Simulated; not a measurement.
# CH4SbSi: results and run times by method

CH4SbSi (SMILES [CH2]1[SiH2][Sb]1) has 7 atoms, and is taken here as neutral and with spin multiplicity 2. A run at the CCSD(T)/def2-SVP level (78 basis functions) needed 17 s, on 1 thread of an Intel Xeon Platinum 8259CL (Cascade Lake). Every run below took under a minute.

Neighbour distances include: Si–Sb 2.55 Å, C–Sb 2.30 Å, Si–C 1.86 Å, Si–H 1.49 Å. Single points, run with an electronic-structure code. Settings: unrestricted; core potential. Each one ran with 1 thread of an Intel Xeon Platinum 8259CL (Cascade Lake).

| Method | Basis | Energy (hartree) | Correlation energy (hartree) | Dipole (D) | Wall time | Notes |
| --- | --- | --- | --- | --- | --- | --- |
| PBE0 | def2-TZVPD (172 functions) | −570.08268 | – | 0.49 | 14 s | also forces |
| MP2 | def2-TZVPP (179 functions) | −569.00774 | −0.62132 | – | 14 s | 10 frozen orbitals |
| CCSD(T) | def2-SVP (78 functions) | −568.62132 | −0.39060 | – | 17 s | 10 frozen orbitals |

No ratio to PBE0/def2-TZVPD is drawn for MP2/def2-TZVPP or CCSD(T)/def2-SVP, since the runs differ in settings.

Another geometry was used too. Neighbour distances include: Si–Sb 2.55 Å, C–Sb 2.23 Å, Si–C 1.86 Å, Si–H 1.46 Å. Single point, computed with an electronic-structure code. Settings: def2-SVP (78 functions); unrestricted; no search from other starts; core potential. r²SCAN-D4 took 3.9 s on 1 thread of an Intel Xeon Platinum 8259CL (Cascade Lake). Result: energy −570.13651 hartree.

The CCSD(T)/def2-SVP run was launched with `dft run input.yaml --threads 1 --pin off --max-ram 2610MiB --events-out events.jsonl --progress --plain --runs-dir runs`.

Each time is the wall time of a single run on a host shared with other jobs, which makes it rough. The program was a development build of December 2026, and later builds may differ in speed. Unless noted, its times include a search for a lower state from other starts. The results hold for the settings shown, and need not be converged.
